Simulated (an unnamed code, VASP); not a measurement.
# What r²SCAN cost for WC

The system is a crystal of composition WC. A relaxation of cell and atoms at the r²SCAN level (4 atoms, 18×18×8 k mesh) needed 96 s in the unnamed code, on 1 thread of an Intel Xeon 6975P-C (Granite Rapids).

Starting cell: 4 atoms, space group P6_3mc, edges of 3.128, 3.128 and 5.923 Å, angles of 90°, 90° and 120°, 12.55 Å³ per atom. Relaxation of cell and atoms, run with the unnamed code. Settings: plane waves to 500 eV with PAW; an 18×18×8 k mesh; no spin polarisation. r²SCAN took 96 s on 1 thread of an Intel Xeon 6975P-C (Granite Rapids). Result: relaxed volume 12.53 Å³/atom, no gap.

Starting cell: 8 atoms, space group P6_3mc, edges of 3.318, 3.318 and 10.918 Å, angles of 90°, 90° and 120°, 13.01 Å³ per atom. Relaxation of cell and atoms, run with VASP 6.6.1. Settings: plane waves to 600 eV with PAW (C, W_sv); a 6×6×2 k mesh; no spin polarisation; PBE. Result: relaxed volume 12.18 Å³/atom, no gap.

The r²SCAN run was launched with `dft run input.yaml --threads 1 --pin off --max-ram 3072MiB --backend cpu --events-out ev --progress --plain --runs-dir out`.

Times are wall-clock times, each measured once on a host shared with other jobs, which makes it rough. The unnamed code was a development build of December 2026, and later builds may differ in speed. Results belong to these settings; their convergence is not shown here.
